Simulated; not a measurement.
# How long does CCSD(T) take for C3H9BS?

C3H9BS (SMILES CCB(C)S) has 14 atoms, and is taken here as neutral and with spin multiplicity 1. A run at the CCSD(T)/def2-TZVPP level (292 basis functions) took 5.3 min, on 4 threads of an Arm Neoverse V1.

Neighbour distances include: B–S 1.79 Å, C–C 1.52 Å, B–C 1.57 Å, S–H 1.34 Å. Single points, run with an electronic-structure code. Hardware for each run: 4 threads of an Arm Neoverse V1.

| Method | Basis | Energy (hartree) | Correlation energy (hartree) | HOMO–LUMO gap (eV) | Dipole (D) | Wall time | Notes |
| --- | --- | --- | --- | --- | --- | --- | --- |
| LDA | def2-TZVPP (292 functions) | −540.08350 | – | 5.29 | – | 1.8 s |  |
| revPBE-D4 | def2-TZVPP (292 functions) | −542.80393 | – | 5.42 | – | 2.8 s |  |
| B97M-V | def2-TZVPP (292 functions) | −542.80895 | – | 6.10 | – | 12 s |  |
| r²SCAN-D4 | def2-TZVPP (292 functions) | −542.77206 | – | 5.98 | 1.29 | 7.0 s | also forces |
| HSE06-D4 | def2-TZVPP (292 functions) | −542.55661 | – | 6.73 | – | 4.5 s |  |
| PBE0-D4 | def2-TZVPP (292 functions) | −542.57454 | – | 7.51 | – | 4.1 s |  |
| r²SCANh-D4 | def2-TZVPP (292 functions) | −542.76681 | – | 6.74 | – | 7.5 s |  |
| B2PLYP | def2-TZVPP (292 functions) | −542.61681 | – | – | – | 8.5 s | 9 frozen orbitals |
| MP2 | def2-QZVPP (568 functions) | −542.05575 | −0.86771 | – | – | 37 s | 9 frozen orbitals |
| RPA@PBE | def2-TZVPP (292 functions) | −542.51748 | −1.39801 | – | – | 8.0 s | 9 frozen orbitals |
| CCSD(T) | def2-TZVPP (292 functions) | −542.08131 | −0.91111 | – | – | 5.3 min | 9 frozen orbitals |

At the same numerical settings on the same kind of machine, B2PLYP/def2-TZVPP took about 4.7 times as long as LDA/def2-TZVPP, RPA@PBE/def2-TZVPP about 4.5 times and CCSD(T)/def2-TZVPP about 180 times. No ratio to LDA/def2-TZVPP is drawn for r²SCAN-D4/def2-TZVPP or MP2/def2-QZVPP, since the runs differ in settings.

The CCSD(T)/def2-TZVPP run was launched with `dft run in.yaml --threads 4 --pin off --events-out ev --progress --plain --max-ram 10444MiB`.

Each time is the wall time of a single run on a shared host, where other jobs can slow it. The times of the program are those of a development build of December 2026. Unless noted, its times include a search for a lower state from other starts. The results hold for the settings shown, and need not be converged.
